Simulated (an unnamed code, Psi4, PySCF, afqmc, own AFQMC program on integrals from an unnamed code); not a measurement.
How long does CCSDT(Q) take for GeHO?

GeHO has 3 atoms, and is taken here as neutral and with spin multiplicity 2. A run at the CCSDT(Q)/cc-pVTZ level (87 basis functions) needed 8.0 s in the unnamed code, on one NVIDIA H100 GPU and 2 threads of an AMD EPYC 7R13 (Zen 3).

Neighbour distances: Ge–O 1.79 Å, O–H 0.96 Å. The geometry need not be a minimum. Single points, run with the unnamed code.

Method         Basis                       Energy (hartree)  Correlation energy (hartree)  Wall time  Hardware                                            Notes
LDA            cc-pVTZ (87 functions)      −2149.17760       –                             1.7 s      1 thread, AMD EPYC 7R13 (Zen 3)                     unrestricted
PBE            cc-pVTZ (87 functions)      −2152.48779       –                             3.1 s      1 thread, AMD EPYC 7R13 (Zen 3)                     unrestricted
r²SCAN         cc-pVTZ (87 functions)      −2152.83056       –                             7.5 s      1 thread, AMD EPYC 7R13 (Zen 3)                     unrestricted
HF             cc-pVTZ (87 functions)      −2150.87685       –                             3.4 s      1 thread, AMD EPYC 7R13 (Zen 3)                     unrestricted
B3LYP          cc-pVTZ (87 functions)      −2152.92879       –                             2.3 s      1 thread, AMD EPYC 7R13 (Zen 3)                     unrestricted
PBE0           cc-pVTZ (87 functions)      −2152.53518       –                             3.2 s      1 thread, AMD EPYC 7R13 (Zen 3)                     unrestricted
ωB97M-V        cc-pVTZ (87 functions)      −2152.74439       –                             15 s       1 thread, AMD EPYC 7R13 (Zen 3)                     unrestricted
B2PLYP         cc-pVTZ (87 functions)      −2152.42312       –                             6.0 s      1 thread, AMD EPYC 7R13 (Zen 3)                     15 frozen orbitals; unrestricted
RPA@PBE        cc-pVTZ (87 functions)      −2151.36423       −0.52383                      4.6 s      1 thread, AMD EPYC 7R13 (Zen 3)                     15 frozen orbitals; unrestricted
MRCISD+Q(3,3)  cc-pVTZ (87 functions)      −2151.21361       –                             3.5 s      1 × NVIDIA H100 + 2 threads, AMD EPYC 7R13 (Zen 3)  frozen core; restricted open-shell
CCSD(T)        cc-pVTZ (87 functions)      −2151.22117       −0.34429                      20 s       1 thread, AMD EPYC 7R13 (Zen 3)                     15 frozen orbitals; unrestricted
CCSD(T)        def2-QZVPP (176 functions)  −2151.25487       −0.36658                      23 s       1 × NVIDIA H100 + 1 thread, AMD EPYC 7R13 (Zen 3)   15 frozen orbitals; unrestricted
CCSDT(Q)       cc-pVTZ (87 functions)      −2151.22243       −0.34555                      8.0 s      1 × NVIDIA H100 + 2 threads, AMD EPYC 7R13 (Zen 3)  15 frozen orbitals; unrestricted
CCSDTQ         cc-pVDZ (46 functions)      −2151.04912       −0.27568                      52 s       1 × NVIDIA H100 + 2 threads, AMD EPYC 7R13 (Zen 3)  15 frozen orbitals; unrestricted

No ratio to PBE/cc-pVTZ is drawn for the higher levels, because of different hardware or settings or searches for a lower state. CCSDT(Q)/cc-pVTZ lies 1.26 millihartree below CCSD(T)/cc-pVTZ.

The geometry is the same as above. Single point, run with afqmc (an in-house AFQMC program). Settings: cc-pVDZ (46 functions); unrestricted; 11 correlated electrons; integrals made beforehand. AFQMC/HF (phaseless, with the HF trial state; statistical error 2.87 millihartree) result: energy −2151.05143 hartree.

Neighbour distances: Ge–O 1.79 Å, O–H 0.96 Å. Single points, run with PySCF 2.14.0. Settings: def2-SVPD (69 functions); unrestricted. Each one ran with 1 thread of an Arm Neoverse V2.

Method   Energy (hartree)  Correlation energy (hartree)  Dipole (D)  Notes
PBE      −2152.10685       –                             1.24
r²SCAN   −2152.45086       –                             1.27
PBE0     −2152.15335       –                             1.30
B2PLYP   −2152.06409       –                             –           10 frozen orbitals
CCSD(T)  −2150.90242       −0.41455                      –           10 frozen orbitals

No ratio to PBE is drawn for the higher levels, since the runs differ in settings.

Neighbour distances: Ge–O 1.79 Å, O–H 0.96 Å. Single point, run with Psi4 1.11. Settings: def2-SVP (51 functions); unrestricted; density fitting; density fitting for correlation. MP2 (10 frozen orbitals) result: energy −2150.85766 hartree, correlation energy −0.38153 hartree.

The CCSDT(Q)/cc-pVTZ run was launched with:
    dft run in.yaml --threads 2 --pin off --events-out ev --progress --plain --max-ram 16896MiB --backend cuda --devices 0, --max-vram 18GiB

Times are wall-clock times, each measured once on a host shared with other jobs, which makes it rough. Other jobs may have used the GPU too. The times of the unnamed code are those of a development build of December 2026. Unless noted, its times include a search for a lower state from other starts. Results belong to these settings; their convergence is not shown here.
